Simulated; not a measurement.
# How long does HSE06 take for Ga36CN36?

The system is a supercell of composition Ga36CN36 with a charge of −1 per cell. A run at the HSE06 level (73 atoms, 1×1×1 shifted k mesh) took 75 s, on one NVIDIA H100 GPU and 4 threads of an AMD EPYC 7R13 (Zen 3), building on an earlier run. Every run below took under five minutes.

Cell: 73 atoms, edges of 9.656, 9.656 and 10.487 Å, angles of 90°, 90° and 120°, 11.60 Å³ per atom. Single points with forces, run with an electronic-structure code. Settings: spin-polarised; total moment held. Hardware for each run: one NVIDIA H100 GPU and 4 threads of an AMD EPYC 7R13 (Zen 3).

| Method | Basis | k mesh | Gap (eV) | Largest force (eV/Å) | Net moment (μB) | Wall time | Notes |
| --- | --- | --- | --- | --- | --- | --- | --- |
| PBE | PAW (an earlier set), 420 eV | 1×1×1 shifted | 0.92 | 0.011 | 1.00 | 4.9 s | started from an earlier run |
| r²SCAN | PAW (an earlier set), 500 eV | 2×2×2 shifted | 0.92 | 0.292 | 1.00 | 10 s |  |
| HSE06 | PAW (an earlier set), 420 eV | 1×1×1 shifted | 2.15 | 0.267 | 1.00 | 75 s | started from an earlier run; also populations, field gradients and analysis of states |

No ratio to PBE is drawn for r²SCAN or HSE06, since the runs differ in settings. From PBE to HSE06 the gap goes from 0.92 to 2.15 eV.

Times are wall-clock times, each measured once on a host shared with other jobs, which makes it rough. Other jobs may have used the GPU too. The times of the program are those of a development build of December 2026. With spin, its times can include a search for a lower state. Gaps lie between the cell's highest filled and lowest empty level on the k mesh. The 1×1×1 mesh is coarse, and a denser one would cost more. Results belong to these settings; their convergence is not shown here.
